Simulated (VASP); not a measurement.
# Timings for Te: PBE, HSE06 and more

The system is a periodic cell of composition Te. A run at the HSE06 level (1 atom, 1×1×1 k mesh) finished in 54 min in VASP, with 1 MPI rank on a virtual AMD Turin.

Cell: 1 atom, edges of 14.000, 14.400 and 14.800 Å, angles of 90°. Single points with populations, computed with VASP 6.6.1. Settings: a 1×1×1 k mesh; spin-polarised; symmetry off.

| Method | Basis | Gap (eV) | Net moment (μB) | Wall time | Hardware | Notes |
| --- | --- | --- | --- | --- | --- | --- |
| PBE | PAW (Te), 400 eV | none | 0.00 | 6.6 min | 1 MPI rank, Intel Xeon Platinum 8481C (Sapphire Rapids) | also fields on a grid |
| RPBE | PAW (Te), 520 eV | none | 2.00 | 15 min | 1 MPI rank, Intel Xeon Platinum 8259CL (Cascade Lake) |  |
| r²SCAN | PAW (Te), 520 eV | 0.90 | 2.00 | 23 min | 1 MPI rank, Intel Xeon Platinum 8259CL (Cascade Lake) |  |
| HSE06 | PAW (Te), 520 eV | 1.48 | 2.00 | 54 min | 1 MPI rank, virtual AMD Turin | also fields on a grid |
| PBE0 | PAW (Te), 520 eV | 2.27 | 2.00 | 29 min | 1 MPI rank, virtual AMD Turin | also fields on a grid |

No ratio to PBE is drawn for r²SCAN, HSE06 or PBE0, since the runs differ in hardware and settings. HSE06 gives a gap of 1.48 eV where RPBE gives none. The times of r²SCAN, HSE06 and PBE0 include a first step with PBE, which took 5.0 min, 6.2 min and 4.9 min. A busy host probably lengthened the runs of HSE06 and PBE0.

Each step of the HSE06 run was launched with `mpirun -np 1 vasp_gam > vasp.out`.

Times are wall-clock times, each measured once on a shared host, where other jobs can slow it. Gaps lie between the cell's highest filled and lowest empty level on the k mesh. The results hold for the settings shown, and need not be converged.
